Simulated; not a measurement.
# What HF and r²SCAN cost for GaAlSiH5F

GaAlSiH5F has 9 atoms, and is taken here as neutral and with spin multiplicity 1. A run at the r²SCAN-D4/def2-SVP level (107 basis functions) took 1.1 s, on 2 threads of an Intel Xeon 6975P-C (Granite Rapids). Every run below took under ten seconds.

Neighbour distances include: Ga–Si 2.59 Å, Ga–Al 3.01 Å, Al–Si 2.51 Å, Al–F 1.72 Å. Single points, run with an electronic-structure code. Each one ran with 2 threads of an Intel Xeon 6975P-C (Granite Rapids).
- r²SCAN-D4 (def2-SVP, 107 functions; no search from other starts): 1.1 s; energy −2559.04575 hartree, HOMO–LUMO gap 3.52 eV
- HF (STO-3G, 46 functions): 0.38 s; energy −2526.37800 hartree

No ratio is drawn from the two times, since the runs differ in settings.

The r²SCAN-D4/def2-SVP run was launched with `dft run input.yaml --threads 2 --pin off --max-ram 4350MiB --events-out events.jsonl --progress --plain --runs-dir runs`.

Times are wall-clock times, each measured once on a shared host, where other jobs can slow it. The program was a development build of December 2026, and later builds may differ in speed. Unless noted, its times include a search for a lower state from other starts. The results hold for the settings shown, and need not be converged.
